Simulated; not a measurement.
# CH8B2S at 10 levels of theory: results, times and hardware

CH8B2S has 12 atoms, and is taken here as neutral and with spin multiplicity 1. A run at the CCSD(T)/def2-TZVPP level (247 basis functions) finished in 2.8 min, on 4 threads of an Intel Xeon at 2.7 GHz, building on an earlier run.

Neighbour distances include: C–S 1.83 Å, B–S 1.92 Å, B–B 1.98 Å, C–H 1.10 Å. Single points, computed with an electronic-structure code. Settings: no search from other starts. Each one ran with 4 threads of an Intel Xeon at 2.7 GHz.

| Method | Basis | Energy (hartree) | Correlation energy (hartree) | HOMO–LUMO gap (eV) | Dipole (D) | Wall time | Notes |
| --- | --- | --- | --- | --- | --- | --- | --- |
| BLYP-D4 | def2-TZVP (178 functions) | −490.80839 | – | 6.77 | – | 1.8 s | started from an earlier run |
| PBE-D4 | def2-TZVP (178 functions) | −490.54831 | – | 6.81 | 2.45 | 1.8 s | started from an earlier run; also forces |
| r²SCAN-D4 | def2-TZVP (178 functions) | −490.77694 | – | 7.38 | – | 2.2 s | started from an earlier run |
| HF | 6-31G (56 functions) | −489.29965 | – | 16.31 | – | 0.40 s |  |
| B3LYP-D4 | def2-TZVP (178 functions) | −490.91172 | – | 8.53 | – | 1.9 s | started from an earlier run |
| HSE06-D4 | def2-TZVP (178 functions) | −490.59234 | – | 8.24 | – | 2.4 s | started from an earlier run |
| PBE0-D4 | def2-TZVP (178 functions) | −490.60750 | – | 9.02 | – | 2.0 s | started from an earlier run |
| MP2 | def2-TZVP (178 functions) | −490.04992 | −0.59155 | – | – | 1.9 s | 8 frozen orbitals; started from an earlier run |
| RPA@PBE | def2-TZVP (178 functions) | −490.46354 | −1.04875 | – | – | 3.0 s | 8 frozen orbitals; started from an earlier run |
| CCSD(T) | def2-TZVPP (247 functions) | −490.15917 | −0.69879 | – | – | 2.8 min | 8 frozen orbitals; started from an earlier run |

No ratio to PBE-D4/def2-TZVP is drawn for the higher levels, since the runs differ in settings.

The CCSD(T)/def2-TZVPP run was launched with `dft run in.yaml --threads 4 --pin off --events-out ev --progress --plain --max-ram 3916MiB`.

Times are wall-clock times, each measured once on a host shared with other jobs, which makes it rough. The program was a development build of December 2026, and later builds may differ in speed. The results hold for the settings shown, and need not be converged.
